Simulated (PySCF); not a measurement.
What PBE and PBE0 cost for PrN2

PrN2 has 3 atoms, and is taken here with a charge of +3 and with spin multiplicity 1. A run at the PBE0 level (61 basis functions) took 1.4 s in PySCF, on 2 threads of an Arm Neoverse V1, building on an earlier run. Every run below took under ten seconds.

Neighbour distances: Pr–N 2.52 Å, N–N 1.11 Å. Single points with forces, run with PySCF 2.14.0. Settings: Pr lcecp-1-SVP with ECP48, N def2-SVP (61 functions); density fitting; 2 f electrons in the core, outside the multiplicity; started from an earlier run. Hardware for each run: 2 threads of an Arm Neoverse V1.

Method  Energy (hartree)  HOMO–LUMO gap (eV)  Wall time
PBE     −140.83049        3.76                1.7 s
TPSS    −140.97226        4.21                2.2 s
PBE0    −140.81072        6.63                1.4 s
ωB97X   −140.92188        11.62               2.0 s

No ratio to PBE is drawn for TPSS, PBE0 or ωB97X, because of a start from an earlier run.

The PBE0 run was launched with:
    OMP_NUM_THREADS=2 python run.py

Times are wall-clock times, each measured once on a host shared with other jobs, which makes it rough. The results hold for the settings shown, and need not be converged.
